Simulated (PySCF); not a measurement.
# C10H14BCe at 4 levels of theory: results, times and hardware

C10H14BCe has 26 atoms, and is taken here as neutral and with spin multiplicity 1. A run at the B3LYP level (257 basis functions) needed 36 s in PySCF, on 4 threads of an Arm Neoverse V1, building on an earlier run. Every run below took under five minutes.

Neighbour distances include: Ce–C 2.78 to 2.81 Å, Ce–B 2.61 Å, C–C 1.41 to 1.42 Å, Ce–H 2.39 to 2.45 Å. Single points with forces, run with PySCF 2.14.0. Settings: Ce lcecp-1-SVP with ECP47, C def2-SVP, H def2-SVP, B def2-SVP (257 functions); density fitting; one f electron in the core, outside the multiplicity; started from an earlier run. Hardware for each run: 4 threads of an Arm Neoverse V1.
- BLYP: 34 s; energy −446.07903 hartree, HOMO–LUMO gap 2.92 eV, dipole 3.01 D
- M06-L: 61 s; energy −446.31686 hartree, HOMO–LUMO gap 3.65 eV, dipole 2.84 D
- B3LYP: 36 s; energy −446.37037 hartree, HOMO–LUMO gap 4.30 eV, dipole 3.04 D
- ωB97X: 47 s; energy −446.25254 hartree, HOMO–LUMO gap 8.68 eV, dipole 2.92 D

No ratio to BLYP is drawn for M06-L, B3LYP or ωB97X, because of a start from an earlier run.

The B3LYP run was launched with `OMP_NUM_THREADS=4 python run.py`.

Times are wall-clock times, each measured once on a host shared with other jobs, which makes it rough. Results belong to these settings; their convergence is not shown here.
